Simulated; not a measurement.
The cost of calculations on SbAs3

SbAs3 has 4 atoms, and is taken here as neutral and with spin multiplicity 3, which need not be its ground state. A run at the PBE0-D4/def2-TZVP level (194 basis functions) took 63 s, on 4 threads of an Intel Xeon at 2.5 GHz. Every run below took under five minutes.

Neighbour distances: Sb–As 2.63 Å, As–As 2.44 Å. Single points, run with an electronic-structure code. Settings: def2-TZVP (194 functions); unrestricted; no search from other starts; core potential. Hardware for each run: 4 threads of an Intel Xeon at 2.5 GHz.

Method     Energy (hartree)  Wall time  Notes
PBE-D4     −6946.90585       27 s       started from an earlier run
r²SCAN-D4  −6947.96476       60 s       started from an earlier run
PBE0-D4    −6947.09678       63 s

No ratio to PBE-D4 is drawn for r²SCAN-D4 or PBE0-D4, because of different settings or a start from an earlier run.

The PBE0-D4 run was launched with:
    dft run in.yaml --threads 4 --pin off --events-out ev --progress --plain --max-ram 3916MiB

Each time is the wall time of a single run on a shared host, where other jobs can slow it. The times of the program are those of a development build of December 2026. Results belong to these settings; their convergence is not shown here.
